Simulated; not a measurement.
# MgGa63O95 at 3 levels of theory: results, times and hardware

The system is a supercell of composition MgGa63O95 with a charge of +1 per cell. A run at the HSE06 level (159 atoms, 1×1×1 k mesh) finished in 37 s, on one NVIDIA H100 GPU and 4 threads of an AMD EPYC 7R13 (Zen 3), building on an earlier run. Every run below took under a minute.

Cell: 159 atoms, edges of 12.456, 12.333 and 11.754 Å, angles of 90°, 103.7° and 90°, 11.03 Å³ per atom. Single points with forces, run with an electronic-structure code. Settings: a 1×1×1 k mesh; no spin polarisation. Hardware for each run: one NVIDIA H100 GPU and 4 threads of an AMD EPYC 7R13 (Zen 3).
- PBE (plane waves to 420 eV with PAW (an earlier set); started from an earlier run): 6.4 s; gap 1.95 eV, largest force 0.028 eV/Å
- r²SCAN (plane waves to 500 eV with PAW (an earlier set)): 8.7 s; gap 2.58 eV, largest force 0.286 eV/Å
- HSE06 (plane waves to 420 eV with PAW (an earlier set); started from an earlier run; also populations and analysis of states): 37 s; gap 3.72 eV, largest force 0.395 eV/Å

No ratio to PBE is drawn for r²SCAN or HSE06, since the runs differ in settings. From PBE to HSE06 the gap goes from 1.95 to 3.72 eV.

Times are wall-clock times, each measured once on a shared host, where other jobs can slow it. Other jobs may have used the GPU too. The times of the program are those of a development build of December 2026. Gaps lie between the cell's highest filled and lowest empty level on the k mesh. The results hold for the settings shown, and need not be converged.
